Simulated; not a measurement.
# The cost of calculations on In2GeO3

The system is a crystal of composition In2GeO3. A run at the r²SCAN level (12 atoms, 6×6×6 k mesh) took 2.5 min, on 1 thread of an Arm Neoverse V2. Every run below took under ten minutes.

Cell: 12 atoms, space group Cmc2_1, edges of 8.305, 8.305 and 5.137 Å, angles of 90°, 90° and 38.5°, 18.39 Å³ per atom. Single points, computed with an electronic-structure code. Settings: a 6×6×6 k mesh; no spin polarisation. Each run used 1 thread of an Arm Neoverse V2.
- PBE (plane waves to 420 eV with PAW; started from an earlier run; also bands on a path): 5.5 min; gap 1.34 eV
- r²SCAN (plane waves to 500 eV with PAW; also forces and stress): 2.5 min; gap 1.60 eV, pressure −3.9 GPa, largest force 0.440 eV/Å

No ratio is drawn from the two times, since the runs differ in settings.

The r²SCAN run was launched with `dft run input.yaml --threads 1 --pin off --max-ram 2560MiB --backend cpu --events-out ev --progress --plain --runs-dir out`.

Times are wall-clock times, each measured once on a shared host, where other jobs can slow it. The program was a development build of December 2026, and later builds may differ in speed. Gaps are read on the k mesh, which can miss the band edges. Results belong to these settings; their convergence is not shown here.
